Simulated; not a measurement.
# C2H7GaO: results and run times by method

C2H7GaO has 11 atoms, and is taken here as neutral and with spin multiplicity 1. A run at the CCSD(T)/def2-TZVPP level (239 basis functions) finished in 46 s, on 4 threads of an Intel Xeon 6975P-C (Granite Rapids). Every run below took under a minute.

Neighbour distances include: Ga–O 2.01 Å, Ga–C 1.98 Å, C–O 1.41 Å, Ga–H 1.65 Å. The geometry comes from a search for a transition state. Single points, computed with an electronic-structure code. Each one ran with 4 threads of an Intel Xeon 6975P-C (Granite Rapids).

| Method | Basis | Energy (hartree) | Correlation energy (hartree) | HOMO–LUMO gap (eV) | Wall time | Notes |
| --- | --- | --- | --- | --- | --- | --- |
| LDA | def2-TZVPP (239 functions) | −2076.16065 | – | – | 0.95 s |  |
| PBE-D4 | def2-TZVPP (239 functions) | −2080.01715 | – | – | 1.4 s |  |
| B97M-V | def2-TZVPP (239 functions) | −2080.09709 | – | – | 4.2 s |  |
| r²SCAN-D4 | def2-TZVPP (239 functions) | −2080.39465 | – | – | 2.3 s |  |
| HF | STO-3G (40 functions) | −2053.46462 | – | – | 0.20 s |  |
| B3LYP-D4 | def2-TZVPP (239 functions) | −2080.56239 | – | – | 1.5 s |  |
| PBE0-D4 | def2-TZVPP (239 functions) | −2080.05866 | – | 4.49 | 2.0 s |  |
| ωB97M-V | def2-TZVPP (239 functions) | −2080.30214 | – | – | 4.1 s |  |
| B2PLYP | def2-TZVPP (239 functions) | −2079.99580 | – | – | 3.7 s | 12 frozen orbitals |
| MP2 | def2-QZVPP (470 functions) | −2079.06986 | −1.14518 | – | 20 s | 12 frozen orbitals |
| RPA@PBE | def2-TZVPP (239 functions) | −2079.18325 | −1.37251 | – | 3.4 s | 12 frozen orbitals |
| CCSD(T) | def2-TZVPP (239 functions) | −2078.79115 | −0.91430 | – | 46 s | 12 frozen orbitals |

On like hardware and at like settings, B2PLYP/def2-TZVPP took about 2.6 times as long as PBE-D4/def2-TZVPP, RPA@PBE/def2-TZVPP about 2.4 times and CCSD(T)/def2-TZVPP about 32 times. No ratio to PBE-D4/def2-TZVPP is drawn for MP2/def2-QZVPP, since the runs differ in settings.

The CCSD(T)/def2-TZVPP run was launched with `dft run in.yaml --threads 4 --pin off --events-out ev --progress --plain --max-ram 9574MiB`.

Times are wall-clock times, each measured once on a shared host, where other jobs can slow it. The times of the program are those of a development build of December 2026. Unless noted, its times include a search for a lower state from other starts. Results belong to these settings; their convergence is not shown here.
